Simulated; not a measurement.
# Timings for GeSiH7F: PBE and r²SCAN

GeSiH7F has 10 atoms, and is taken here as neutral and with spin multiplicity 1. A geometry optimisation at the r²SCAN/def2-SVP level (99 basis functions) finished in 22 s, on 4 threads of an Arm Neoverse V2. Every run below took under a minute.

Neighbour distances at the start: Ge–F 1.75 Å, Ge–H 1.53 to 1.54 Å, Si–H 1.47 to 1.50 Å. No bond of normal length joins GeH3F and SiH4, which come within 1.87 Å. Geometry optimisation, run with an electronic-structure code. Settings: def2-SVP (99 functions). r²SCAN took 22 s on 4 threads of an Arm Neoverse V2. Result: energy −2470.02959 hartree, dipole 2.34 D.

Neighbour distances at the start: Ge–F 1.77 Å, Ge–H 1.56 Å, Si–H 1.45 to 1.51 Å. No bond of normal length joins GeH3F and SiH4, which come within 2.19 Å. Geometry optimisation, run with an electronic-structure code. Settings: def2-SVP (99 functions). PBE-D4 took 8.1 s on 2 threads of an Arm Neoverse V1. Result: energy −2469.52678 hartree, dipole 1.84 D.

The r²SCAN run was launched with `dft run input.yaml --threads 4 --pin off --max-ram 5120MiB --backend cpu --events-out ev --progress --plain --runs-dir out`.

Times are wall-clock times, each measured once on a host shared with other jobs, which makes it rough. The times of the program are those of a development build of December 2026. Unless noted, its times include a search for a lower state from other starts. The results hold for the settings shown, and need not be converged.
